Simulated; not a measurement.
# Timings for SiNH4OCl: HF and r²SCAN

SiNH4OCl (SMILES Cl.[H]N=[SiH]O) has 8 atoms, and is taken here as neutral and with spin multiplicity 1. A run at the r²SCAN-D4/def2-SVP level (84 basis functions) finished in 1.3 s, on 2 threads of an AMD EPYC 7R43 (Zen 3). Every run below took under ten seconds.

Neighbour distances include: Si–O 1.61 Å, Si–N 1.61 Å, Cl–H 1.29 Å, Si–H 1.47 Å. No bond of normal length joins HCl and SiNH3O, which come within 2.07 Å. Single points, computed with an electronic-structure code. Each run used 2 threads of an AMD EPYC 7R43 (Zen 3).

| Method | Basis | Energy (hartree) | HOMO–LUMO gap (eV) | Wall time | Notes |
| --- | --- | --- | --- | --- | --- |
| r²SCAN-D4 | def2-SVP (84 functions) | −881.61294 | 4.93 | 1.3 s | no search from other starts |
| HF | STO-3G (32 functions) | −869.95979 | – | 0.18 s |  |

No ratio is drawn from the two times, since the runs differ in settings.

The r²SCAN-D4/def2-SVP run was launched with `dft run input.yaml --threads 2 --pin off --max-ram 4350MiB --events-out events.jsonl --progress --plain --runs-dir runs`.

Each time is the wall time of a single run on a host shared with other jobs, which makes it rough. The program was a development build of December 2026, and later builds may differ in speed. Unless noted, its times include a search for a lower state from other starts. Results belong to these settings; their convergence is not shown here.
